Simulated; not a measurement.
# The cost of calculations on C3H9BOSi

C3H9BOSi (SMILES CC=CBO[SiH3]) has 15 atoms, and is taken here as neutral and with spin multiplicity 1. A run at the CCSD(T)/def2-SVP level (133 basis functions) finished in 13 s, on 4 threads of an Arm Neoverse V2.

Neighbour distances include: Si–O 1.67 Å, B–O 1.36 Å, C–C 1.35 to 1.49 Å, B–C 1.55 Å. Single points, computed with an electronic-structure code. Each run used 4 threads of an Arm Neoverse V2.
- PBE0 (def2-SVPD, 199 functions; also forces): 3.9 s; energy −508.72942 hartree, HOMO–LUMO gap 6.58 eV, dipole 1.82 D
- MP2 (def2-TZVPP, 323 functions; 10 frozen orbitals): 6.6 s; energy −508.45186 hartree, correlation energy −0.95258 hartree
- CCSD(T) (def2-SVP, 133 functions; 10 frozen orbitals): 13 s; energy −508.01011 hartree, correlation energy −0.86640 hartree

No ratio to PBE0/def2-SVPD is drawn for MP2/def2-TZVPP or CCSD(T)/def2-SVP, since the runs differ in settings.

Another geometry was used too. Neighbour distances include: Si–O 1.61 Å, B–O 1.33 Å, C–C 1.33 to 1.49 Å, B–C 1.56 Å. Single point, computed with an electronic-structure code. Settings: def2-SVP (133 functions); no search from other starts. r²SCAN-D4 took 1.3 s on 4 threads of an Arm Neoverse V2. Result: energy −508.93848 hartree.

The CCSD(T)/def2-SVP run was launched with `dft run input.yaml --threads 4 --pin off --max-ram 7830MiB --events-out events.jsonl --progress --plain --runs-dir runs`.

Each time is the wall time of a single run on a shared host, where other jobs can slow it. The program was a development build of December 2026, and later builds may differ in speed. Unless noted, its times include a search for a lower state from other starts. The results hold for the settings shown, and need not be converged.
